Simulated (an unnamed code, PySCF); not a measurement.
# How long does CCSD(T) take for C3H11B2NSi?

C3H11B2NSi (SMILES BC1CNB(C)[SiH2]1) has 18 atoms, and is taken here as neutral and with spin multiplicity 1. A run at the CCSD(T)/def2-SVP level (157 basis functions) needed 37 s in the unnamed code, on 4 threads of an Arm Neoverse V2.

Neighbour distances include: Si–C 1.98 Å, B–Si 2.03 Å, C–N 1.47 Å, C–C 1.53 Å. Single points, run with the unnamed code. Hardware for each run: 4 threads of an Arm Neoverse V2.
- MP2 (def2-TZVPP, 382 functions; 11 frozen orbitals): 11 s; energy −513.92508 hartree, correlation energy −1.05367 hartree
- CCSD(T) (def2-SVP, 157 functions; 11 frozen orbitals): 37 s; energy −513.50588 hartree, correlation energy −0.97699 hartree

No cost ratio is given, since the runs differ in settings.

Another geometry was used too. Neighbour distances include: Si–C 1.96 Å, B–Si 1.96 Å, C–N 1.46 Å, C–C 1.53 Å. NMR calculation with field gradients, run with PySCF 2.14.0 (with in-house routines). Settings: pcSseg-1 (181 functions); density fitting; PBE0. Result: mean C shielding 148.2 ppm, mean H shielding 28.08 ppm, HOMO–LUMO gap 6.88 eV.

Neighbour distances include: Si–C 1.96 Å, B–Si 1.96 Å, C–N 1.46 Å, C–C 1.53 Å. Single point, computed with the unnamed code. Settings: def2-SVP (157 functions); no search from other starts. r²SCAN-D4 took 2.5 s on 4 threads of an Arm Neoverse V2. Result: energy −514.48557 hartree.

The CCSD(T)/def2-SVP run was launched with `dft run input.yaml --threads 4 --pin off --max-ram 7830MiB --events-out events.jsonl --progress --plain --runs-dir runs`.

Times are wall-clock times, each measured once on a host shared with other jobs, which makes it rough. The times of the unnamed code are those of a development build of December 2026. Unless noted, its times include a search for a lower state from other starts. The results hold for the settings shown, and need not be converged.
